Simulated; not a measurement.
# Timings for Al48HO71Cl: PBE, HSE06 and more

The system is a supercell of composition Al48HO71Cl with a charge of +1 per cell. A run at the HSE06 level (121 atoms, 1×1×1 k mesh) needed 66 s, on one NVIDIA H100 GPU and 4 threads of an AMD EPYC 7R13 (Zen 3). Every run below took under five minutes.

Cell: 121 atoms, edges of 9.548, 9.548 and 13.014 Å, angles of 90°, 90° and 120°, 8.49 Å³ per atom. Single points with forces, populations and analysis of states, run with an electronic-structure code. Settings: spin-polarised. Hardware for each run: one NVIDIA H100 GPU and 4 threads of an AMD EPYC 7R13 (Zen 3).
- PBE (plane waves to 420 eV with PAW; 1×1×1 shifted mesh; symmetry off): 13 s; gap 2.16 eV, largest force 0.069 eV/Å, net moment 1.00 μB
- PBEsol (plane waves to 420 eV with PAW; 1×1×1 mesh): 7.3 s; gap 1.90 eV, largest force 0.050 eV/Å, net moment 1.00 μB
- r²SCAN (plane waves to 500 eV with PAW; 1×1×1 shifted mesh; symmetry off): 14 s; gap 3.28 eV, largest force 0.145 eV/Å, net moment 1.00 μB
- HSE06 (plane waves to 420 eV with PAW; 1×1×1 mesh): 66 s; gap 3.96 eV, largest force 0.217 eV/Å, net moment 1.00 μB

No ratio to PBE is drawn for r²SCAN or HSE06, since the runs differ in settings. The gap is 2.06 eV wider with HSE06 than with PBEsol.

The HSE06 run was launched with `dft run in.yaml --threads 4 --pin off --max-ram 61750MiB --runs-dir r --events-out ev --progress --plain --backend cuda --devices 0, --max-vram 37GiB`.

Each time is the wall time of a single run on a host shared with other jobs, which makes it rough. Other jobs may have used the GPU too. The times of the program are those of a development build of December 2026. With spin, its times can include a search for a lower state. Gaps lie between the cell's highest filled and lowest empty level on the k mesh. The 1×1×1 mesh is coarse, and a denser one would cost more. The results hold for the settings shown, and need not be converged.
